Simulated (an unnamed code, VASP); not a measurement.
# How long does r²SCAN take for Na2TiF6?

The system is a periodic cell of composition Na2TiF6. A run at the r²SCAN level (27 atoms, 3×3×5 k mesh) finished in 3.0 min in the unnamed code, on 1 thread of an Arm Neoverse V1.

Cell: 27 atoms, space group P321, edges of 9.134, 9.134 and 5.031 Å, angles of 90°, 90° and 120°, 13.46 Å³ per atom. Single points with forces, stress, populations and field gradients, run with the unnamed code. Settings: a 3×3×5 k mesh; no spin polarisation. Each run used 1 thread of an Arm Neoverse V1.
- PBE (plane waves to 420 eV with PAW; also fields on a grid): 1.7 min; gap 4.97 eV, pressure 3.5 GPa, largest force 0.109 eV/Å
- r²SCAN (plane waves to 500 eV with PAW): 3.0 min; gap 5.45 eV, pressure −0.1 GPa, largest force 0.202 eV/Å

No ratio is drawn from the two times, since the runs differ in settings.

The cell is the same as above. Single point with forces, stress and field gradients, computed with VASP 6.6.1. Settings: plane waves to 520 eV with PAW (F, Na_pv, Ti_sv); a 3×3×5 k mesh; no spin polarisation. r²SCAN result: gap 5.47 eV, pressure 0.1 GPa, largest force 0.045 eV/Å.

The r²SCAN (unnamed code) run was launched with `dft run input.yaml --threads 1 --pin off --max-ram 2560MiB --backend cpu --events-out ev --progress --plain --runs-dir out`.

Times are wall-clock times, each measured once on a shared host, where other jobs can slow it. The times of the unnamed code are those of a development build of December 2026. Gaps are read on the k mesh, which can miss the band edges. The results hold for the settings shown, and need not be converged.
